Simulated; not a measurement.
# The cost of calculations on HfNH4OCl3

HfNH4OCl3 has 10 atoms, and is taken here as neutral and with spin multiplicity 1. A geometry optimisation at the PBE0/def2-SVP level (134 basis functions) needed 75 s, on 4 threads of an Arm Neoverse V2. Every run below took under five minutes.

Neighbour distances at the start: Hf–Cl 2.34 to 2.48 Å, Hf–N 1.99 Å, O–H 0.96 to 0.98 Å, N–H 1.02 Å. No bond of normal length joins HfNH2Cl3 and H2O, which come within 2.57 Å. Geometry optimisation, run with an electronic-structure code. Settings: def2-SVP (134 functions); core potential. PBE0 took 75 s on 4 threads of an Arm Neoverse V2. Result: energy −1560.17115 hartree, dipole 2.54 D.

Neighbour distances at the start: Hf–Cl 2.35 to 2.37 Å, Hf–N 2.15 Å, O–H 0.98 to 0.99 Å, N–H 1.03 Å. No bond of normal length joins HfNH2Cl3 and H2O, which come within 2.26 Å. Geometry optimisation, run with an electronic-structure code. Settings: def2-SVP (134 functions); core potential. revPBE-D4 took 83 s on 4 threads of an Arm Neoverse V1. Result: energy −1560.55275 hartree, dipole 4.62 D.

The PBE0 run was launched with `dft run input.yaml --threads 4 --pin off --max-ram 5120MiB --backend cpu --events-out ev --progress --plain --runs-dir out`.

Times are wall-clock times, each measured once on a host shared with other jobs, which makes it rough. The times of the program are those of a development build of December 2026. Unless noted, its times include a search for a lower state from other starts. Results belong to these settings; their convergence is not shown here.
